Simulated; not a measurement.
# CrNi3 at 2 levels of theory: results, times and hardware

The system is a crystal of composition CrNi3. A run at the r²SCAN level (4 atoms, 16×16×16 k mesh) finished in 27 min, on 1 thread of an Arm Neoverse N1.

Cell: 4 atoms, space group I4/mmm, edges of 4.328 Å, angles of 132.3°, 132.3° and 69.7°, 10.87 Å³ per atom. Single points with forces and stress, run with an electronic-structure code. Settings: a 16×16×16 k mesh.
- PBE (plane waves to 420 eV with PAW; no spin polarisation): 25 s on 1 thread of an Arm Neoverse V2; no gap, pressure 0.8 GPa
- r²SCAN (plane waves to 500 eV with PAW; spin-polarised; also populations and analysis of states): 27 min on 1 thread of an Arm Neoverse N1; no gap, pressure −0.1 GPa, net moment 1.75 μB

No ratio is drawn from the two times, since the runs differ in hardware and settings.

The r²SCAN run was launched with `dft run input.yaml --threads 1 --pin off --max-ram 3072MiB --backend cpu --events-out ev --progress --plain --runs-dir out`.

Times are wall-clock times, each measured once on a shared host, where other jobs can slow it. The program was a development build of December 2026, and later builds may differ in speed. With spin, its times can include a search for a lower state. Some runs may not have reached the lowest state. Results belong to these settings; their convergence is not shown here.
